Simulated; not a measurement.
# How long does CCSD(T) take for HfH4SeO3?

HfH4SeO3 (SMILES [OH][Hf]([OH])([OH])[SeH]) has 9 atoms, and is taken here as neutral and with spin multiplicity 1. A run at the CCSD(T)/def2-TZVPP level (253 basis functions) needed 9.1 min, on 4 threads of an Arm Neoverse V2.

Neighbour distances: Hf–Se 2.62 Å, Hf–O 1.91 to 1.92 Å, Se–H 1.47 Å, O–H 0.95 Å. Single points, run with an electronic-structure code. Settings: core potential. Each run used 4 threads of an Arm Neoverse V2.

| Method | Basis | Energy (hartree) | Correlation energy (hartree) | HOMO–LUMO gap (eV) | Dipole (D) | Wall time | Notes |
| --- | --- | --- | --- | --- | --- | --- | --- |
| BLYP-D4 | def2-TZVPP (253 functions) | −2678.01742 | – | 4.30 | – | 3.6 s |  |
| revPBE-D4 | def2-TZVPP (253 functions) | −2677.80963 | – | 4.44 | – | 3.4 s |  |
| B97M-V | def2-TZVPP (253 functions) | −2677.51963 | – | 4.90 | – | 14 s |  |
| r²SCAN-D4 | def2-TZVPP (253 functions) | −2677.92941 | – | 4.94 | 3.59 | 7.5 s | also forces |
| HSE06-D4 | def2-TZVPP (253 functions) | −2677.47881 | – | 5.63 | – | 5.5 s |  |
| LC-ωPBE | def2-TZVPP (253 functions) | −2677.58415 | – | 10.78 | – | 4.2 s |  |
| PBE0-D4 | def2-TZVPP (253 functions) | −2677.48747 | – | 6.37 | – | 5.5 s |  |
| B2PLYP | def2-TZVPP (253 functions) | −2677.40111 | – | – | – | 9.5 s | 12 frozen orbitals |
| MP2 | def2-QZVPP (461 functions) | −2676.41439 | −1.73595 | – | – | 28 s | 12 frozen orbitals |
| RPA@PBE | def2-TZVPP (253 functions) | −2676.51786 | −1.98167 | – | – | 11 s | 12 frozen orbitals |
| CCSD(T) | def2-TZVPP (253 functions) | −2675.99747 | −1.37789 | – | – | 9.1 min | 12 frozen orbitals |

On like hardware and at like settings, B2PLYP/def2-TZVPP took about 2.6 times as long as BLYP-D4/def2-TZVPP, RPA@PBE/def2-TZVPP about 3.0 times and CCSD(T)/def2-TZVPP about 150 times. No ratio to BLYP-D4/def2-TZVPP is drawn for r²SCAN-D4/def2-TZVPP or MP2/def2-QZVPP, since the runs differ in settings.

The CCSD(T)/def2-TZVPP run was launched with `dft run in.yaml --threads 4 --pin off --events-out ev --progress --plain --max-ram 11315MiB`.

Times are wall-clock times, each measured once on a host shared with other jobs, which makes it rough. The program was a development build of December 2026, and later builds may differ in speed. Unless noted, its times include a search for a lower state from other starts. Results belong to these settings; their convergence is not shown here.
